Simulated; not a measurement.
# How long does HSE06 take for SnGe3?

The system is a periodic cell of composition SnGe3. A run at the HSE06 level (64 atoms, 1×1×1 shifted k mesh) took 95 s, on one NVIDIA H100 GPU and 4 threads of an AMD EPYC 7R13 (Zen 3).

Cell: 64 atoms, space group P1, edges of 11.786 Å, angles of 90°, 25.58 Å³ per atom. Single point with forces, populations and analysis of states, run with an electronic-structure code. Settings: plane waves to 420 eV with PAW; a 1×1×1 shifted k mesh; no spin polarisation; symmetry off. HSE06 took 95 s on one NVIDIA H100 GPU and 4 threads of an AMD EPYC 7R13 (Zen 3). Result: largest force 0.047 eV/Å.

At one k point in this cell, the results of HSE06 may be off.

Starting cell: 64 atoms, space group P1, edges of 11.783 Å, angles of 90°, 25.56 Å³ per atom. Relaxation of the atoms and part of the cell, computed with an electronic-structure code. Further output: populations. Settings: plane waves to 420 eV with PAW; a 1×1×1 shifted k mesh; no spin polarisation; symmetry off. PBEsol took 15 s on one NVIDIA H100 GPU and 4 threads of an AMD EPYC 7R13 (Zen 3). Result: relaxed volume 25.58 Å³/atom, gap 0.30 eV.

The HSE06 run was launched with `dft run in.yaml --threads 4 --pin off --max-ram 42750MiB --runs-dir r --events-out ev --progress --plain --backend cuda --devices 0, --max-vram 37GiB`.

Times are wall-clock times, each measured once on a host shared with other jobs, which makes it rough. Other jobs may have used the GPU too. The program was a development build of December 2026, and later builds may differ in speed. Gaps are read on the k mesh, which can miss the band edges. The results hold for the settings shown, and need not be converged.
